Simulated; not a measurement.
# How long does r²SCAN take for EuP?

The system is a crystal of composition EuP. A relaxation of cell and atoms at the r²SCAN level (2 atoms, 16×16×16 k mesh) finished in 3.6 min, on 1 thread of an Intel Xeon Platinum 8259CL (Cascade Lake).

Starting cell: 2 atoms, space group Fm-3m, edges of 4.183 Å, angles of 60°, 25.88 Å³ per atom. Relaxations of cell and atoms, computed with an electronic-structure code. Further output: populations. Settings: a 16×16×16 k mesh; spin-polarised.
- PBE (plane waves to 420 eV with PAW): 3.5 min on 1 thread of an Intel Xeon at 2.5 GHz (Skylake/Cascade Lake); relaxed volume 25.20 Å³/atom, no gap, net moment 6.20 μB
- r²SCAN (plane waves to 500 eV with PAW): 3.6 min on 1 thread of an Intel Xeon Platinum 8259CL (Cascade Lake); relaxed volume 25.52 Å³/atom, no gap, net moment 6.19 μB

No ratio is drawn from the two times, since the runs differ in hardware and settings.

The r²SCAN run was launched with `dft run input.yaml --threads 1 --pin off --max-ram 2560MiB --backend cpu --events-out ev --progress --plain --runs-dir out`.

Times are wall-clock times, each measured once on a host shared with other jobs, which makes it rough. The times of the program are those of a development build of December 2026. With spin, its times can include a search for a lower state. Some runs may not have reached the lowest state. Results belong to these settings; their convergence is not shown here.
